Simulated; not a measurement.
# CHNSi2 at 2 levels of theory: results, times and hardware

CHNSi2 (SMILES C#[Si][N+]#[Si]) has 5 atoms, and is taken here with a charge of +1 and with spin multiplicity 2. A run at the r²SCAN-D4/def2-SVP level (69 basis functions) finished in 11 s, on 1 thread of an Intel Xeon at 2.5 GHz (Skylake/Cascade Lake).

Neighbour distances: Si–N 1.65 Å, Si–C 1.75 Å, C–H 1.09 Å. Single points, run with an electronic-structure code. Settings: unrestricted. Hardware for each run: 1 thread of an Intel Xeon at 2.5 GHz (Skylake/Cascade Lake).

| Method | Basis | Energy (hartree) | Wall time | Notes |
| --- | --- | --- | --- | --- |
| r²SCAN-D4 | def2-SVP (69 functions) | −671.65224 | 11 s | no search from other starts |
| HF | STO-3G (29 functions) | −662.59483 | 10 s |  |

No cost ratio is given, since the runs differ in settings. ⟨S²⟩ of the unrestricted determinant reaches 1.79, against 0.75 for a pure spin state. A busy host probably lengthened the run of HF/STO-3G.

The r²SCAN-D4/def2-SVP run was launched with `dft run input.yaml --threads 1 --pin off --max-ram 2610MiB --events-out events.jsonl --progress --plain --runs-dir runs`.

Each time is the wall time of a single run on a shared host, where other jobs can slow it. The program was a development build of December 2026, and later builds may differ in speed. Unless noted, its times include a search for a lower state from other starts. Results belong to these settings; their convergence is not shown here.
